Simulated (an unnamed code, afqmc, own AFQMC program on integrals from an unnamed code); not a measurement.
# BeCl at 9 levels of theory: results, times and hardware

BeCl has 2 atoms, and is taken here as neutral and with spin multiplicity 2. A run at the CCSDT(Q)/aug-cc-pVDZ level (50 basis functions) needed 26 s in the unnamed code, on 1 thread of an Arm Neoverse V2.

Neighbour distances: Be–Cl 1.94 Å. Single points, computed with the unnamed code. Settings: unrestricted. Each run used 1 thread of an Arm Neoverse V2.

| Method | Basis | Energy (hartree) | Correlation energy (hartree) | Wall time | Notes |
| --- | --- | --- | --- | --- | --- |
| PBE | aug-cc-pVDZ (50 functions) | −474.73391 | – | 0.93 s |  |
| r²SCAN | aug-cc-pVDZ (50 functions) | −474.91800 | – | 1.8 s |  |
| B3LYP | aug-cc-pVDZ (50 functions) | −474.97804 | – | 1.2 s |  |
| PBE0 | aug-cc-pVDZ (50 functions) | −474.77879 | – | 1.3 s |  |
| ωB97M-V | aug-cc-pVDZ (50 functions) | −474.92275 | – | 4.8 s |  |
| B2PLYP | aug-cc-pVDZ (50 functions) | −474.79664 | – | 1.1 s | 6 frozen orbitals |
| CCSD(T) | def2-TZVPPD (73 functions) | −474.41370 | −0.23732 | 1.5 s | 6 frozen orbitals |
| CCSD(T) | def2-QZVPPD (115 functions) | −474.45149 | −0.25993 | 5.5 s | 6 frozen orbitals |
| CCSDT(Q) | aug-cc-pVDZ (50 functions) | −474.35911 | −0.18569 | 26 s | 6 frozen orbitals |

No ratio to PBE/aug-cc-pVDZ is drawn for the higher levels, because of different settings or searches for a lower state.

The geometry is the same as above. Single point, run with afqmc (an in-house AFQMC program). Settings: aug-cc-pVDZ (50 functions); unrestricted; 9 correlated electrons; integrals made beforehand. AFQMC/CISD (phaseless, with the CISD trial state; statistical error 0.38 millihartree) result: energy −474.35913 hartree.

The CCSDT(Q)/aug-cc-pVDZ run was launched with `dft run in.yaml --threads 1 --pin off --events-out ev --progress --plain --max-ram 1843MiB`.

Times are wall-clock times, each measured once on a shared host, where other jobs can slow it. The unnamed code was a development build of December 2026, and later builds may differ in speed. Unless noted, its times include a search for a lower state from other starts. The results hold for the settings shown, and need not be converged.
